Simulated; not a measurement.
What PBE0 and CCSD(T) cost for ZnNH2OF

ZnNH2OF (SMILES [F][Zn-]1[NH2+][O]1) has 6 atoms, and is taken here as neutral and with spin multiplicity 1. A run at the CCSD(T)/def2-TZVP level (153 basis functions) needed 2.4 min, on 1 thread of an Arm Neoverse V1.

Neighbour distances include: Zn–F 1.72 Å, Zn–O 1.78 Å, Zn–N 2.27 Å, N–O 1.48 Å. Single points, computed with an electronic-structure code. Each one ran with 1 thread of an Arm Neoverse V1.

Method   Basis                       Energy (hartree)  Correlation energy (hartree)  HOMO–LUMO gap (eV)  Dipole (D)  Wall time  Notes
PBE0     def2-TZVPD (186 functions)  −2010.01483       –                             6.24                2.67        9.6 s      also forces
CCSD(T)  def2-TZVP (153 functions)   −2009.12419       −1.33708                      –                   –           2.4 min    8 frozen orbitals

No ratio is drawn from the two times, since the runs differ in settings.

The CCSD(T)/def2-TZVP run was launched with:
    dft run input.yaml --threads 1 --pin off --max-ram 2610MiB --events-out events.jsonl --progress --plain --runs-dir runs

Times are wall-clock times, each measured once on a shared host, where other jobs can slow it. The times of the program are those of a development build of December 2026. Unless noted, its times include a search for a lower state from other starts. The results hold for the settings shown, and need not be converged.
